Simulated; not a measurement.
GaH5O at 2 levels of theory: results, times and hardware

GaH5O has 7 atoms, and is taken here as neutral and with spin multiplicity 1. A geometry optimisation at the PBE0/def2-mTZVP level (75 basis functions) took 12 s, on 2 threads of an Arm Neoverse V1. Every run below took under a minute.

Neighbour distances at the start: Ga–H 1.57 Å, O–H 0.96 to 0.99 Å. No bond of normal length joins GaH3 and H2O, which come within 1.87 Å. Geometry optimisation, computed with an electronic-structure code. Settings: def2-mTZVP (75 functions). PBE0 took 12 s on 2 threads of an Arm Neoverse V1. Result: energy −2002.75033 hartree, dipole 3.73 D.

Neighbour distances at the start: Ga–H 1.56 to 1.57 Å, O–H 0.97 to 0.99 Å. No bond of normal length joins GaH3 and H2O, which come within 1.87 Å. Geometry optimisation, run with an electronic-structure code. Settings: def2-SVP (71 functions). r²SCAN-D4 took 26 s on 1 thread of an Arm Neoverse V1. Result: energy −2002.71149 hartree, dipole 4.11 D.

The PBE0/def2-mTZVP run was launched with:
    dft run input.yaml --threads 2 --pin off --max-ram 3072MiB --backend cpu --events-out ev --progress --plain --runs-dir out

Times are wall-clock times, each measured once on a host shared with other jobs, which makes it rough. The program was a development build of December 2026, and later builds may differ in speed. Unless noted, its times include a search for a lower state from other starts. The results hold for the settings shown, and need not be converged.
